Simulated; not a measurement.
# What PBE and MP2 cost for C2H11N4Ta

C2H11N4Ta has 18 atoms, and is taken here as neutral and with spin multiplicity 3, which need not be its ground state. A run at the MP2/def2-TZVP level (292 basis functions) finished in 13 s, on 4 threads of an Arm Neoverse V2, building on an earlier run. Every run below took under a minute.

Neighbour distances include: Ta–N 1.97 to 2.00 Å, C–N 1.40 Å, C–C 1.52 Å, N–H 1.02 Å. Single points, run with an electronic-structure code. Settings: def2-TZVP (292 functions); unrestricted; no search from other starts; core potential; started from an earlier run. Each one ran with 4 threads of an Arm Neoverse V2.
- PBE-D4: 8.0 s; energy −358.70348 hartree
- r²SCAN-D4: 15 s; energy −358.89789 hartree
- BHLYP-D4: 26 s; energy −358.73838 hartree
- LC-ωPBE: 19 s; energy −358.85632 hartree
- PBE0-D4: 16 s; energy −358.67381 hartree
- MP2 (6 frozen orbitals): 13 s; energy −357.99203 hartree, correlation energy −1.47919 hartree

No ratio to PBE-D4 is drawn for the higher levels, because of a start from an earlier run.

The MP2 run was launched with `dft run in.yaml --threads 4 --pin off --events-out ev --progress --plain --max-ram 4787MiB`.

Each time is the wall time of a single run on a shared host, where other jobs can slow it. The program was a development build of December 2026, and later builds may differ in speed. Results belong to these settings; their convergence is not shown here.
